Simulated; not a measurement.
# C3H3FLi: results and run times by method

C3H3FLi (SMILES CC#[C][Li-][F]) has 8 atoms, and is taken here with a charge of −1 and with spin multiplicity 1. A run at the CCSD(T)/def2-SVPD level (119 basis functions) finished in 41 s, on 2 threads of an AMD EPYC (Zen 3). Every run below took under a minute.

Neighbour distances: C–C 1.24 to 1.46 Å, Li–F 1.68 Å, Li–C 2.05 Å, C–H 1.11 Å. Single points, computed with an electronic-structure code. Hardware for each run: 2 threads of an AMD EPYC (Zen 3).

| Method | Basis | Energy (hartree) | Correlation energy (hartree) | HOMO–LUMO gap (eV) | Wall time | Notes |
| --- | --- | --- | --- | --- | --- | --- |
| PBE0 | def2-TZVPD (195 functions) | −223.36599 | – | 5.35 | 15 s | also forces |
| MP2 | def2-TZVPPD (224 functions) | −223.16089 | −0.80170 | – | 22 s | 4 frozen orbitals |
| CCSD(T) | def2-SVPD (119 functions) | −222.80586 | −0.69359 | – | 41 s | 4 frozen orbitals |

No ratio to PBE0/def2-TZVPD is drawn for MP2/def2-TZVPPD or CCSD(T)/def2-SVPD, since the runs differ in settings.

Another geometry was used too. Neighbour distances: C–C 1.21 to 1.47 Å, Li–F 1.63 Å, Li–C 1.96 Å, C–H 1.10 Å. Single point, run with an electronic-structure code. Settings: def2-SVPD (119 functions); no search from other starts. r²SCAN-D4 took 5.4 s on 2 threads of an AMD EPYC (Zen 3). Result: energy −223.25819 hartree.

The CCSD(T)/def2-SVPD run was launched with `dft run input.yaml --threads 2 --pin off --max-ram 4350MiB --events-out events.jsonl --progress --plain --runs-dir runs`.

Each time is the wall time of a single run on a shared host, where other jobs can slow it. The program was a development build of December 2026, and later builds may differ in speed. Unless noted, its times include a search for a lower state from other starts. The results hold for the settings shown, and need not be converged.
